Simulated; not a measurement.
# Cu6: results and run times by method

Cu6 has 6 atoms, and is taken here with a charge of +1 and with spin multiplicity 2. A run at the RPA@PBE/def2-TZVP level (270 basis functions) took 50 s, on 4 threads of an Intel Xeon Platinum 8175M (Skylake), building on an earlier run. Every run below took under a minute.

Neighbour distances: Cu–Cu 2.30 to 2.44 Å. Single points, computed with an electronic-structure code. Settings: unrestricted; no search from other starts; started from an earlier run. Hardware for each run: 4 threads of an Intel Xeon Platinum 8175M (Skylake).

| Method | Basis | Energy (hartree) | Correlation energy (hartree) | Wall time | Notes |
| --- | --- | --- | --- | --- | --- |
| LDA | def2-SVP (186 functions) | −9825.01494 | – | 11 s |  |
| PBE-D4 | def2-SVP (186 functions) | −9840.11834 | – | 23 s |  |
| r²SCAN-D4 | def2-SVP (186 functions) | −9841.51358 | – | 51 s |  |
| HF | def2-SVP (186 functions) | −9832.03948 | – | 18 s |  |
| PBE0-D4 | def2-SVP (186 functions) | −9840.10913 | – | 34 s | also forces |
| RPA@PBE | def2-TZVP (270 functions) | −9836.32409 | −3.25680 | 50 s | 54 frozen orbitals |

No ratio to PBE-D4/def2-SVP is drawn for r²SCAN-D4/def2-SVP, PBE0-D4/def2-SVP or RPA@PBE/def2-TZVP, because of different settings or a start from an earlier run.

The RPA@PBE/def2-TZVP run was launched with `dft run in.yaml --threads 4 --pin off --events-out ev --progress --plain --max-ram 4787MiB`.

Times are wall-clock times, each measured once on a host shared with other jobs, which makes it rough. The times of the program are those of a development build of December 2026. The results hold for the settings shown, and need not be converged.
